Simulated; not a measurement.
# What HF and BHLYP cost for WH6O2ClF

WH6O2ClF has 11 atoms, and is taken here as neutral and with spin multiplicity 1. A geometry optimisation at the BHLYP/def2-mTZVP level (143 basis functions) finished in 54 s, on 4 threads of an Arm Neoverse V1. Every run below took under a minute.

Neighbour distances at the start include: W–Cl 2.37 Å, W–F 1.87 Å, W–O 1.89 Å, W–H 1.66 to 1.69 Å. No bond of normal length joins WH4OClF and H2O, which come within 2.57 Å. Geometry optimisation, run with an electronic-structure code. Settings: def2-mTZVP (143 functions); core potential. BHLYP took 54 s on 4 threads of an Arm Neoverse V1. Result: energy −781.09738 hartree, dipole 3.21 D.

Neighbour distances at the start include: W–Cl 2.35 Å, W–F 1.88 Å, W–O 1.85 Å, W–H 1.64 to 1.70 Å. No bond of normal length joins WH4OClF and H2O, which come within 1.87 Å. Geometry optimisation, computed with an electronic-structure code. Settings: def2-SVP (122 functions); core potential. HF took 33 s on 2 threads of an Intel Xeon 6975P-C (Granite Rapids). Result: energy −778.23330 hartree, dipole 2.55 D.

The BHLYP/def2-mTZVP run was launched with `dft run input.yaml --threads 4 --pin off --max-ram 5120MiB --backend cpu --events-out ev --progress --plain --runs-dir out`.

Times are wall-clock times, each measured once on a shared host, where other jobs can slow it. The program was a development build of December 2026, and later builds may differ in speed. Unless noted, its times include a search for a lower state from other starts. The results hold for the settings shown, and need not be converged.
